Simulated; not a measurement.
# C2H4FSi: results and run times by method

C2H4FSi (SMILES C=C[SiH+]F) has 8 atoms, and is taken here with a charge of +1 and with spin multiplicity 3, which need not be its ground state. A run at the PBE0/def2-TZVPD level (193 basis functions) finished in 25 s, on 1 thread of an AMD EPYC (Zen 3). Every run below took under a minute.

Neighbour distances include: Si–F 1.57 Å, Si–C 1.79 Å, C–C 1.36 Å, Si–H 1.47 Å. Single point, computed with an electronic-structure code. Settings: def2-TZVPD (193 functions); unrestricted. PBE0 took 25 s on 1 thread of an AMD EPYC (Zen 3). Result: energy −467.31866 hartree.

Another geometry was used too. Neighbour distances include: Si–F 1.58 Å, Si–C 1.85 Å, C–C 1.34 Å, Si–H 1.44 Å. Single point, run with an electronic-structure code. Settings: def2-SVP (80 functions); unrestricted; no search from other starts. r²SCAN-D4 took 8.1 s on 1 thread of an AMD EPYC (Zen 3). Result: energy −467.20071 hartree.

The PBE0/def2-TZVPD run was launched with `dft run input.yaml --threads 1 --pin off --max-ram 2610MiB --events-out events.jsonl --progress --plain --runs-dir runs`.

Each time is the wall time of a single run on a host shared with other jobs, which makes it rough. The times of the program are those of a development build of December 2026. Unless noted, its times include a search for a lower state from other starts. The results hold for the settings shown, and need not be converged.
